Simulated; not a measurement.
# How long does CCSD(T) take for CH3Si2?

CH3Si2 has 6 atoms, and is taken here with a charge of +1 and with spin multiplicity 1. A run at the CCSD(T)/def2-TZVPP level (157 basis functions) needed 9.0 s, on 2 threads of an Arm Neoverse V2.

Neighbour distances: Si–C 1.74 to 1.75 Å, Si–H 1.47 Å, C–H 1.09 Å. Single points, computed with an electronic-structure code. Settings: def2-TZVPP (157 functions). Each one ran with 2 threads of an Arm Neoverse V2.
- PBE-D4: 1.2 s; energy −618.21770 hartree
- r²SCAN-D4: 2.7 s; energy −618.48133 hartree
- B3LYP-D4: 1.6 s; energy −618.61925 hartree
- PBE0-D4: 1.7 s; energy −618.27243 hartree, HOMO–LUMO gap 5.14 eV
- ωB97M-V: 5.5 s; energy −618.51243 hartree
- CCSD(T) (11 frozen orbitals): 9.0 s; energy −617.58361 hartree, correlation energy −0.39858 hartree

With matching settings and hardware, r²SCAN-D4 took about 2.3 times as long as PBE-D4, ωB97M-V about 4.6 times and CCSD(T) about 7.5 times.

The CCSD(T) run was launched with `dft run in.yaml --threads 2 --pin off --events-out ev --progress --plain --max-ram 4352MiB`.

Times are wall-clock times, each measured once on a host shared with other jobs, which makes it rough. The program was a development build of December 2026, and later builds may differ in speed. Unless noted, its times include a search for a lower state from other starts. The results hold for the settings shown, and need not be converged.
